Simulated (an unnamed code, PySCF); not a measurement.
What r²SCAN and CCSD(T) cost for C3H6Br

C3H6Br (SMILES CC[CH+]Br) has 10 atoms, and is taken here with a charge of +1 and with spin multiplicity 1. A run at the CCSD(T)/def2-SVP level (104 basis functions) finished in 17 s in the unnamed code, on 1 thread of an Arm Neoverse V2.

Neighbour distances: C–Br 1.80 Å, C–C 1.44 to 1.60 Å, C–H 1.09 to 1.10 Å. Single points, computed with the unnamed code. Each one ran with 1 thread of an Arm Neoverse V2.

Method   Basis                       Energy (hartree)  Correlation energy (hartree)  Wall time  Notes
MP2      def2-TZVPP (225 functions)  −2690.00985       −0.76791                      7.8 s      12 frozen orbitals
CCSD(T)  def2-SVP (104 functions)    −2689.49344       −0.70178                      17 s       12 frozen orbitals

No cost ratio is given, since the runs differ in settings.

Another geometry was used too. Neighbour distances: C–Br 1.78 Å, C–C 1.44 to 1.51 Å, C–H 1.10 to 1.12 Å. Single point, run with PySCF 2.14.0 (with in-house routines). Settings: def2-TZVP (177 functions); density fitting; ωB97X-D3(BJ). Result: energy −2691.77361 hartree, HOMO–LUMO gap 9.87 eV.

Another geometry was used too. Neighbour distances: C–Br 1.81 Å, C–C 1.43 to 1.52 Å, C–H 1.09 to 1.11 Å. Single point, computed with the unnamed code. Settings: def2-SVP (104 functions); no search from other starts. r²SCAN-D4 took 2.9 s on 1 thread of an Arm Neoverse V2. Result: energy −2691.26433 hartree.

The CCSD(T)/def2-SVP run was launched with:
    dft run input.yaml --threads 1 --pin off --max-ram 2610MiB --events-out events.jsonl --progress --plain --runs-dir runs

Each time is the wall time of a single run on a shared host, where other jobs can slow it. The unnamed code was a development build of December 2026, and later builds may differ in speed. Unless noted, its times include a search for a lower state from other starts. The results hold for the settings shown, and need not be converged.
